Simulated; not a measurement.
# How long does CCSD(T) take for ScO?

ScO has 2 atoms, and is taken here with a charge of +1 and with spin multiplicity 3, which need not be its ground state. A run at the CCSD(T)/def2-QZVPP level (150 basis functions) took 42 s, on one NVIDIA H100 GPU and 2 threads of an AMD EPYC 7R13 (Zen 3). Every run below took under five minutes.

Neighbour distances: Sc–O 1.94 Å. Single points, run with an electronic-structure code. Settings: unrestricted.

| Method | Basis | Energy (hartree) | Correlation energy (hartree) | Wall time | Hardware | Notes |
| --- | --- | --- | --- | --- | --- | --- |
| BLYP | def2-QZVPP (150 functions) | −835.65721 | – | 5.5 s | 1 × NVIDIA H100 + 2 threads, AMD EPYC 7R13 (Zen 3) |  |
| PBE | def2-QZVPP (150 functions) | −835.33904 | – | 6.0 s | 1 × NVIDIA H100 + 2 threads, AMD EPYC 7R13 (Zen 3) |  |
| B97M-V | def2-QZVPP (150 functions) | −835.42191 | – | 55 s | 1 × NVIDIA H100 + 2 threads, AMD EPYC 7R13 (Zen 3) |  |
| r²SCAN | def2-QZVPP (150 functions) | −835.57277 | – | 29 s | 1 × NVIDIA H100 + 2 threads, AMD EPYC 7R13 (Zen 3) |  |
| HF | def2-QZVPP (150 functions) | −834.42745 | – | 30 s | 1 thread, AMD EPYC 7R13 (Zen 3) |  |
| B3LYP | def2-QZVPP (150 functions) | −835.65613 | – | 13 s | 1 × NVIDIA H100 + 2 threads, AMD EPYC 7R13 (Zen 3) |  |
| PBE0 | def2-QZVPP (150 functions) | −835.37089 | – | 15 s | 1 × NVIDIA H100 + 2 threads, AMD EPYC 7R13 (Zen 3) |  |
| ωB97M-V | def2-QZVPP (150 functions) | −835.57601 | – | 15 s | 1 × NVIDIA H100 + 2 threads, AMD EPYC 7R13 (Zen 3) |  |
| B2PLYP | def2-QZVPP (150 functions) | −835.37060 | – | 11 s | 1 × NVIDIA H100 + 2 threads, AMD EPYC 7R13 (Zen 3) | 10 frozen orbitals |
| RPA@PBE | def2-SVP (45 functions) | −834.48646 | −0.32165 | 12 s | 1 thread, AMD EPYC 7R13 (Zen 3) | 10 frozen orbitals |
| CCSD(T) | def2-QZVPP (150 functions) | −834.67787 | −0.25041 | 42 s | 1 × NVIDIA H100 + 2 threads, AMD EPYC 7R13 (Zen 3) | 10 frozen orbitals |
| CCSDT(Q) | def2-SVP (45 functions) | −834.39492 | −0.18131 | 35 s | 1 thread, AMD EPYC 7R13 (Zen 3) | 10 frozen orbitals |
| CCSDTQ | def2-SVP (45 functions) | −834.39472 | −0.18111 | 79 s | 1 × NVIDIA H100 + 2 threads, AMD EPYC 7R13 (Zen 3) | 10 frozen orbitals |

No ratio to PBE/def2-QZVPP is drawn for the higher levels, because of different hardware or settings or searches for a lower state.

The CCSD(T)/def2-QZVPP run was launched with `dft run in.yaml --threads 2 --pin off --events-out ev --progress --plain --max-ram 24576MiB --backend cuda --devices 0, --max-vram 18GiB`.

Times are wall-clock times, each measured once on a shared host, where other jobs can slow it. Other jobs may have used the GPU too. The program was a development build of December 2026, and later builds may differ in speed. Unless noted, its times include a search for a lower state from other starts. The results hold for the settings shown, and need not be converged.
